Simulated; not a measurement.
# The cost of calculations on Ag15

The system is a supercell of composition Ag15. A run at the r²SCAN level (15 atoms, 3×3×3 k mesh) finished in 3.7 s, on one NVIDIA H100 GPU and 2 threads of an AMD EPYC 7R13 (Zen 3). Every run below took under a minute.

Cell: 15 atoms, edges of 7.186 Å, angles of 109.5°, 19.04 Å³ per atom. Single points with forces, run with an electronic-structure code. Settings: no spin polarisation. Each run used one NVIDIA H100 GPU and 2 threads of an AMD EPYC 7R13 (Zen 3).
- PBE (plane waves to 420 eV with PAW (an earlier set); 6×6×6 mesh): 54 s; no gap, largest force 0.014 eV/Å
- r²SCAN (plane waves to 500 eV with PAW (an earlier set); 3×3×3 mesh): 3.7 s; no gap, largest force 0.013 eV/Å

No ratio is drawn from the two times, since the runs differ in settings.

Times are wall-clock times, each measured once on a host shared with other jobs, which makes it rough. Other jobs may have used the GPU too. The program was a development build of December 2026, and later builds may differ in speed. Results belong to these settings; their convergence is not shown here.
